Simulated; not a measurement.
# Ga2Cl6 at 3 levels of theory: results, times and hardware

Ga2Cl6 has 8 atoms, and is taken here as neutral and with spin multiplicity 3, which need not be its ground state. A run at the PBE0-D4/def2-SVP level (172 basis functions) took 33 s, on 4 threads of an Arm Neoverse V1.

Neighbour distances: Ga–Cl 2.14 to 2.36 Å. Single points, computed with an electronic-structure code. Settings: def2-SVP (172 functions); unrestricted; no search from other starts. Hardware for each run: 4 threads of an Arm Neoverse V1.
- PBE-D4 (started from an earlier run): 23 s; energy −6608.03872 hartree
- r²SCAN-D4 (started from an earlier run): 67 s; energy −6609.55470 hartree
- PBE0-D4: 33 s; energy −6608.32076 hartree

No ratio to PBE-D4 is drawn for r²SCAN-D4 or PBE0-D4, because of different settings or a start from an earlier run.

The PBE0-D4 run was launched with `dft run in.yaml --threads 4 --pin off --events-out ev --progress --plain --max-ram 4787MiB`.

Times are wall-clock times, each measured once on a shared host, where other jobs can slow it. The program was a development build of December 2026, and later builds may differ in speed. The results hold for the settings shown, and need not be converged.
